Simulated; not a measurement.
The cost of calculations on Sr31HfO32

The system is a supercell of composition Sr31HfO32 with a charge of +1 per cell. A run at the HSE06 level (64 atoms, 1×1×1 shifted k mesh) needed 36 s, on one NVIDIA GB200 GPU and 8 threads of an Arm Neoverse V2. Every run below took under a minute.

Cell: 64 atoms, edges of 10.245 Å, angles of 90°, 16.80 Å³ per atom. Single point with forces, populations and analysis of states, computed with an electronic-structure code. Settings: plane waves to 420 eV with PAW; a 1×1×1 shifted k mesh; spin-polarised; symmetry off. HSE06 took 36 s on one NVIDIA GB200 GPU and 8 threads of an Arm Neoverse V2. Result: gap 0.28 eV, largest force 0.033 eV/Å, net moment 1.00 μB.

At one k point in this cell, the results of HSE06 may be off.

Starting cell: 64 atoms, edges of 10.245 Å, angles of 90°, 16.80 Å³ per atom. Its atoms' positions may differ from those above. Relaxation of the atoms, computed with an electronic-structure code. Further output: populations. Settings: plane waves to 420 eV with PAW; a 1×1×1 shifted k mesh; spin-polarised; symmetry off. PBEsol took 9.9 s on one NVIDIA GB200 GPU and 8 threads of an Arm Neoverse V2. Result: gap 0.04 eV, net moment 1.00 μB.

The HSE06 run was launched with:
    dft run in.yaml --threads 8 --pin off --max-ram 118750MiB --runs-dir r --events-out ev --progress --plain --backend cuda --devices 0, --max-vram 170GiB

Times are wall-clock times, each measured once on a host shared with other jobs, which makes it rough. Other jobs may have used the GPU too. The times of the program are those of a development build of December 2026. With spin, its times can include a search for a lower state. Gaps lie between the cell's highest filled and lowest empty level on the k mesh. Some runs may not have reached the lowest state. The results hold for the settings shown, and need not be converged.
